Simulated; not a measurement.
# How long does r²SCAN take for BH5SO?

BH5SO has 8 atoms, and is taken here as neutral and with spin multiplicity 1. A geometry optimisation at the r²SCAN-D4/6-31G* level (59 basis functions) needed 45 s, on 1 thread of an Arm Neoverse V1. Every run below took under a minute.

Neighbour distances at the start include: B–S 1.86 Å, B–O 1.36 Å, S–H 1.35 Å, O–H 0.97 Å. No bond of normal length joins BH3SO and H2, which come within 2.30 Å. Geometry optimisation, run with an electronic-structure code. Settings: 6-31G* (59 functions). r²SCAN-D4 took 45 s on 1 thread of an Arm Neoverse V1. Result: energy −501.19977 hartree, dipole 2.23 D.

Neighbour distances at the start include: B–S 1.86 Å, B–O 1.36 Å, S–H 1.36 Å, O–H 0.97 Å. No bond of normal length joins BH3SO and H2, which come within 2.27 Å. Geometry optimisation, run with an electronic-structure code. Settings: def2-SVP (71 functions). PBE took 38 s on 1 thread of an Arm Neoverse V1. Result: energy −500.80756 hartree, dipole 2.05 D.

The r²SCAN-D4/6-31G* run was launched with `dft run input.yaml --threads 1 --pin off --max-ram 2048MiB --backend cpu --events-out ev --progress --plain --runs-dir out`.

Times are wall-clock times, each measured once on a shared host, where other jobs can slow it. The program was a development build of December 2026, and later builds may differ in speed. Unless noted, its times include a search for a lower state from other starts. The results hold for the settings shown, and need not be converged.
